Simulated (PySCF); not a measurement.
What CAM-B3LYP and PBE0 cost for LiH4F4

LiH4F4 has 9 atoms, and is taken here with a charge of +1 and with spin multiplicity 1. An NMR calculation at the PBE0/pcSseg-2 level (221 basis functions) needed 13 s in PySCF, on 1 thread of an Intel Xeon 6975P-C (Granite Rapids). Every run below took under a minute.

Neighbour distances: Li–F 1.89 to 1.91 Å, F–H 0.93 Å. NMR calculation with field gradients, computed with PySCF 2.14.0 (with in-house routines). Settings: pcSseg-2 (221 functions); density fitting. PBE0 took 13 s on 1 thread of an Intel Xeon 6975P-C (Granite Rapids). Result: mean H shielding 26.30 ppm, HOMO–LUMO gap 12.67 eV.

Another geometry was used too. Neighbour distances: Li–F 1.90 Å, F–H 0.93 Å. TDDFT calculation with polarisability, run with PySCF 2.14.0 (with in-house routines). Settings: def2-SVPD (136 functions); density fitting. CAM-B3LYP (6 singlets and 2 triplets) took 8.0 s on 1 thread of an AMD EPYC 9R45 (Zen 5). Result: lowest singlet excitation 11.12 eV, HOMO–LUMO gap 14.87 eV.

Each time is the wall time of a single run on a host shared with other jobs, which makes it rough. The results hold for the settings shown, and need not be converged.
